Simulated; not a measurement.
TaH3SOF4: results and run times by method

TaH3SOF4 has 10 atoms, and is taken here as neutral and with spin multiplicity 1. A geometry optimisation at the PBE0/def2-SVP level (135 basis functions) took 2.6 min, on 4 threads of an Arm Neoverse V1. Every run below took under five minutes.

Neighbour distances at the start: Ta–S 2.48 Å, Ta–F 1.85 to 1.88 Å, S–H 1.35 Å, O–H 0.96 to 0.98 Å. No bond of normal length joins TaHSF4 and H2O, which come within 2.60 Å. Geometry optimisation, run with an electronic-structure code. Settings: def2-SVP (135 functions); core potential. PBE0 took 2.6 min on 4 threads of an Arm Neoverse V1. Result: energy −930.84444 hartree, dipole 4.43 D.

Neighbour distances at the start: Ta–S 2.48 Å, Ta–F 1.84 to 1.88 Å, S–H 1.34 Å, O–H 0.95 to 0.97 Å. No bond of normal length joins TaHSF4 and H2O, which come within 2.61 Å. Geometry optimisation, computed with an electronic-structure code. Settings: def2-SVP (135 functions); core potential. HF took 17 s on 2 threads of an AMD EPYC 9R45 (Zen 5). Result: energy −928.09724 hartree, dipole 5.16 D.

The PBE0 run was launched with:
    dft run input.yaml --threads 4 --pin off --max-ram 5120MiB --backend cpu --events-out ev --progress --plain --runs-dir out

Each time is the wall time of a single run on a shared host, where other jobs can slow it. The times of the program are those of a development build of December 2026. Unless noted, its times include a search for a lower state from other starts. The results hold for the settings shown, and need not be converged.
